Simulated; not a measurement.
# The cost of calculations on CHFSSi

CHFSSi (SMILES F[Si]1=CS1) has 5 atoms, and is taken here as neutral and with spin multiplicity 1. A geometry optimisation at the r²SCAN/def2-SVP level (69 basis functions) needed 25 s, on 1 thread of an Arm Neoverse V2. Every run below took under a minute.

Neighbour distances at the start include: Si–S 2.08 Å, Si–F 1.60 Å, C–S 2.07 Å, Si–C 1.79 Å. Geometry optimisations, computed with an electronic-structure code.

| Method | Basis | Energy (hartree) | Dipole (D) | Wall time | Hardware | Notes |
| --- | --- | --- | --- | --- | --- | --- |
| PBE-D4 | cc-pVDZ (69 functions) | −825.71552 | 1.71 | 25 s | 1 thread, Arm Neoverse V1 |  |
| r²SCAN | def2-SVP (69 functions) | −825.72280 | 1.89 | 25 s | 1 thread, Arm Neoverse V2 | no search from other starts |

No cost ratio is given, since the runs differ in hardware and settings.

The r²SCAN/def2-SVP run was launched with `dft run input.yaml --threads 1 --pin off --max-ram 2048MiB --backend cpu --events-out ev --progress --plain --runs-dir out`.

Times are wall-clock times, each measured once on a shared host, where other jobs can slow it. The times of the program are those of a development build of December 2026. Unless noted, its times include a search for a lower state from other starts. Results belong to these settings; their convergence is not shown here.
